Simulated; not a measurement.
# How long does r²SCAN take for GeSiH2ClF?

GeSiH2ClF has 6 atoms, and is taken here with a charge of +1 and with spin multiplicity 2. A run at the r²SCAN-D4/def2-SVP level (92 basis functions) took 1.3 s, on 2 threads of an Intel Xeon 6975P-C (Granite Rapids). Every run below took under ten seconds.

Neighbour distances include: Ge–Cl 2.46 Å, Ge–Si 2.39 Å, Si–F 1.63 Å, Cl–H 1.28 Å. Single points, computed with an electronic-structure code. Settings: unrestricted. Hardware for each run: 2 threads of an Intel Xeon 6975P-C (Granite Rapids).

| Method | Basis | Energy (hartree) | Wall time | Notes |
| --- | --- | --- | --- | --- |
| r²SCAN-D4 | def2-SVP (92 functions) | −2926.78242 | 1.3 s | no search from other starts |
| HF | STO-3G (43 functions) | −2890.87553 | 0.34 s |  |

No ratio is drawn from the two times, since the runs differ in settings.

The r²SCAN-D4/def2-SVP run was launched with `dft run input.yaml --threads 2 --pin off --max-ram 4350MiB --events-out events.jsonl --progress --plain --runs-dir runs`.

Each time is the wall time of a single run on a host shared with other jobs, which makes it rough. The program was a development build of December 2026, and later builds may differ in speed. Unless noted, its times include a search for a lower state from other starts. The results hold for the settings shown, and need not be converged.
